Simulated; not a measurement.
# What HF and r²SCAN cost for Si3H3

Si3H3 (SMILES [SiH]#[Si][SiH2]) has 6 atoms, and is taken here as neutral and with spin multiplicity 2. A run at the r²SCAN-D4/def2-SVP level (69 basis functions) took 4.8 s, on 1 thread of an Intel Xeon Platinum 8259CL (Cascade Lake). Every run below took under ten seconds.

Neighbour distances: Si–Si 2.22 to 2.26 Å, Si–H 1.48 to 1.51 Å. Single points, run with an electronic-structure code. Settings: unrestricted. Each one ran with 1 thread of an Intel Xeon Platinum 8259CL (Cascade Lake).
- r²SCAN-D4 (def2-SVP, 69 functions; no search from other starts): 4.8 s; energy −869.78861 hartree
- HF (STO-3G, 30 functions): 1.3 s; energy −858.36057 hartree

No cost ratio is given, since the runs differ in settings. ⟨S²⟩ of the unrestricted determinant reaches 1.72, against 0.75 for a pure spin state.

The r²SCAN-D4/def2-SVP run was launched with `dft run input.yaml --threads 1 --pin off --max-ram 2610MiB --events-out events.jsonl --progress --plain --runs-dir runs`.

Times are wall-clock times, each measured once on a host shared with other jobs, which makes it rough. The program was a development build of December 2026, and later builds may differ in speed. Unless noted, its times include a search for a lower state from other starts. Results belong to these settings; their convergence is not shown here.
